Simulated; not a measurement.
# C6H8Cl2N4V: results and run times by method

C6H8Cl2N4V has 21 atoms, and is taken here with a charge of −1 and with spin multiplicity 5, which need not be its ground state. A run at the PBE0-D4/def2-TZVP level (477 basis functions) finished in 54 s, on 8 threads of an Intel Xeon 6975P-C (Granite Rapids).

Neighbour distances include: V–Cl 2.39 Å, V–C 2.07 Å, C–N 1.36 to 1.38 Å, C–C 1.37 Å. Single points, computed with an electronic-structure code. Settings: def2-TZVP (477 functions); unrestricted; no search from other starts. Each run used 8 threads of an Intel Xeon 6975P-C (Granite Rapids).
- PBE-D4 (started from an earlier run): 17 s; energy −2316.07335 hartree
- r²SCAN-D4 (started from an earlier run): 42 s; energy −2316.86468 hartree
- PBE0-D4: 54 s; energy −2316.17297 hartree

No ratio to PBE-D4 is drawn for r²SCAN-D4 or PBE0-D4, because of different settings or a start from an earlier run. The highest filled level lies above zero in at least one run, where the extra charge is then held only by the finite basis.

The PBE0-D4 run was launched with `dft run in.yaml --threads 8 --pin off --events-out ev --progress --plain --max-ram 19148MiB`.

Each time is the wall time of a single run on a host shared with other jobs, which makes it rough. The program was a development build of December 2026, and later builds may differ in speed. Results belong to these settings; their convergence is not shown here.
